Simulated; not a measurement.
# How long does CCSD(T) take for CH3ClSi2?

CH3ClSi2 has 7 atoms, and is taken here as neutral and with spin multiplicity 1. A run at the CCSD(T)/def2-TZVPP level (199 basis functions) finished in 2.1 min, on 2 threads of an Intel Xeon 6975P-C (Granite Rapids). Every run below took under five minutes.

Neighbour distances: Si–Cl 2.00 Å, C–Cl 1.63 Å, Si–C 1.86 Å, Si–H 1.48 to 1.49 Å. Single points, run with an electronic-structure code. Settings: def2-TZVPP (199 functions). Hardware for each run: 2 threads of an Intel Xeon 6975P-C (Granite Rapids).

| Method | Energy (hartree) | Correlation energy (hartree) | HOMO–LUMO gap (eV) | Wall time | Notes |
| --- | --- | --- | --- | --- | --- |
| PBE-D4 | −1078.37603 | – | – | 2.4 s |  |
| r²SCAN-D4 | −1078.78719 | – | – | 4.8 s |  |
| B3LYP-D4 | −1078.95428 | – | – | 2.5 s |  |
| PBE0-D4 | −1078.44120 | – | 2.60 | 3.5 s |  |
| ωB97M-V | −1078.77888 | – | – | 7.5 s |  |
| CCSD(T) | −1077.41892 | −0.71197 | – | 2.1 min | 16 frozen orbitals |

With matching settings and hardware, r²SCAN-D4 took about 2.0 times as long as PBE-D4, ωB97M-V about 3.1 times and CCSD(T) about 53 times. The T1 diagnostic reaches 0.073, so coupled cluster is less dependable here than usual.

The CCSD(T) run was launched with `dft run in.yaml --threads 2 --pin off --events-out ev --progress --plain --max-ram 4352MiB`.

Times are wall-clock times, each measured once on a shared host, where other jobs can slow it. The program was a development build of December 2026, and later builds may differ in speed. Unless noted, its times include a search for a lower state from other starts. Results belong to these settings; their convergence is not shown here.
